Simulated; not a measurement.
# CH2As at 13 levels of theory: results, times and hardware

CH2As has 4 atoms, and is taken here with a charge of +1 and with spin multiplicity 1. A run at the CCSDT(Q)/cc-pVDZ level (51 basis functions) finished in 14 s, on 1 thread of an AMD EPYC. Every run below took under a minute.

Neighbour distances: C–As 1.80 Å, As–H 1.50 Å. Single points, computed with an electronic-structure code. Settings: cc-pVDZ (51 functions). Each run used 1 thread of an AMD EPYC.

| Method | Energy (hartree) | Correlation energy (hartree) | Wall time | Notes |
| --- | --- | --- | --- | --- |
| PBE | −2274.22454 | – | 22 s | unrestricted |
| revPBE | −2274.43446 | – | 20 s | unrestricted |
| r²SCAN | −2274.57549 | – | 51 s | unrestricted; also forces |
| HF | −2272.71031 | – | 12 s | unrestricted |
| B3LYP | −2274.65379 | – | 15 s | unrestricted |
| PBE0 | −2274.28589 | – | 18 s | unrestricted; also forces |
| r²SCANh | −2274.56599 | – | 27 s | unrestricted |
| B2PLYP | −2274.14484 | – | 32 s | 15 frozen orbitals; unrestricted |
| MP2 | −2272.92905 | −0.24136 | 3.2 s | no frozen orbitals; also forces |
| RPA@PBE | −2273.05526 | −0.39565 | 32 s | 15 frozen orbitals; unrestricted |
| SC-NEVPT2(4,3) | −2272.89758 | – | 7.5 s | frozen core; also forces |
| CCSD(T) | −2272.94982 | −0.26212 | 5.5 s | 15 frozen orbitals; also forces |
| CCSDT(Q) | −2272.95244 | −0.26474 | 14 s | 15 frozen orbitals |

With matching settings and hardware, CCSD(T) took about 1.7 times as long as MP2. No ratio to MP2 is drawn for RPA@PBE, SC-NEVPT2(4,3) or CCSDT(Q), since the runs differ in settings. ⟨S²⟩ of the unrestricted determinant reaches 1.12, against 0.00 for a pure spin state. CCSDT(Q) lies 2.62 millihartree below CCSD(T).

The CCSDT(Q) run was launched with `dft run in.yaml --threads 1 --pin off --events-out ev --progress --plain --max-ram 2393MiB`.

Each time is the wall time of a single run on a shared host, where other jobs can slow it. The program was a development build of December 2026, and later builds may differ in speed. Unless noted, its times include a search for a lower state from other starts. The results hold for the settings shown, and need not be converged.
